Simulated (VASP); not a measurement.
# Timings for Mg2Si3N3: PBE and r²SCAN

The system is a crystal of composition Mg2Si3N3. A run at the r²SCAN level (8 atoms, 12×12×4 k mesh) took 16 min in VASP, with 1 MPI rank on an AMD EPYC (Zen 5).

Cell: 8 atoms, space group P3m1, edges of 3.108, 3.108 and 12.513 Å, angles of 90°, 90° and 120°, 13.09 Å³ per atom. Single points with forces and stress, run with VASP 6.6.1. Settings: a 12×12×4 k mesh; no spin polarisation.

| Method | Basis | Gap (eV) | Pressure (GPa) | Largest force (eV/Å) | Wall time | Hardware |
| --- | --- | --- | --- | --- | --- | --- |
| PBE | PAW (Mg, N, Si), 600 eV | none | −0.1 | 0.024 | 2.7 min | 1 MPI rank, Intel Xeon 6975P-C (Granite Rapids) |
| r²SCAN | PAW (Mg, N, Si), 660 eV | none | −3.2 | 0.272 | 16 min | 1 MPI rank, AMD EPYC (Zen 5) |

No ratio is drawn from the two times, since the runs differ in hardware and settings. The time of r²SCAN includes a first step with PBE, which took 4.4 min.

Each step of the r²SCAN run was launched with `mpirun -np 1 vasp_std > vasp.out`.

Each time is the wall time of a single run on a shared host, where other jobs can slow it. Results belong to these settings; their convergence is not shown here.
